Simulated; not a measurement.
BSiH3Cl: results and run times by method

BSiH3Cl has 6 atoms, and is taken here as neutral and with spin multiplicity 2. A run at the CCSD(T)/def2-TZVPP level (157 basis functions) needed 53 s, on 2 threads of an Intel Xeon Platinum 8488C (Sapphire Rapids).

Neighbour distances: B–Si 1.96 Å, Cl–H 1.28 Å, Si–H 1.50 Å. No bond of normal length joins BSiH2 and HCl, which come within 3.44 Å. Single points, computed with an electronic-structure code. Settings: def2-TZVPP (157 functions); unrestricted. Hardware for each run: 2 threads of an Intel Xeon Platinum 8488C (Sapphire Rapids).

Method     Energy (hartree)  Correlation energy (hartree)  Wall time  Notes
PBE-D4     −775.80679        –                             3.4 s
r²SCAN-D4  −776.10916        –                             8.0 s
B3LYP-D4   −776.23689        –                             4.2 s
PBE0-D4    −775.87304        –                             5.5 s
ωB97M-V    −776.11283        –                             19 s
CCSD(T)    −775.17767        −0.45162                      53 s       11 frozen orbitals

No ratio to PBE-D4 is drawn for the higher levels, because of different settings or searches for a lower state. ⟨S²⟩ of the unrestricted determinant reaches 1.44, against 0.75 for a pure spin state. The T1 diagnostic reaches 0.074, so coupled cluster is less dependable here than usual.

The CCSD(T) run was launched with:
    dft run in.yaml --threads 2 --pin off --events-out ev --progress --plain --max-ram 4352MiB

Times are wall-clock times, each measured once on a host shared with other jobs, which makes it rough. The times of the program are those of a development build of December 2026. Unless noted, its times include a search for a lower state from other starts. Results belong to these settings; their convergence is not shown here.
